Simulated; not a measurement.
# What PBE and r²SCAN cost for MoTeS

The system is a crystal of composition MoTeS. A run at the r²SCAN level (6 atoms, 12×12×2 k mesh) finished in 5.7 min, on 1 thread of an Intel Xeon at 2.7 GHz. Every run below took under ten minutes.

Cell: 6 atoms, space group P3m1, edges of 3.358, 3.358 and 23.989 Å, angles of 90°, 90° and 120°, 39.04 Å³ per atom. Single points with forces, stress, bands on a path, DOS, Bader charges, populations and fields on a grid, computed with an electronic-structure code. Settings: a 12×12×2 k mesh; no spin polarisation. Each run used 1 thread of an Intel Xeon at 2.7 GHz.
- PBE (plane waves to 420 eV with PAW): 3.5 min; no gap, pressure 0.0 GPa, largest force 0.001 eV/Å
- r²SCAN (plane waves to 500 eV with PAW): 5.7 min; no gap, pressure −0.6 GPa, largest force 0.260 eV/Å

No cost ratio is given, since the runs differ in settings.

The r²SCAN run was launched with `dft run input.yaml --threads 1 --pin off --max-ram 2560MiB --backend cpu --events-out ev --progress --plain --runs-dir out`.

Each time is the wall time of a single run on a shared host, where other jobs can slow it. The times of the program are those of a development build of December 2026. The results hold for the settings shown, and need not be converged.
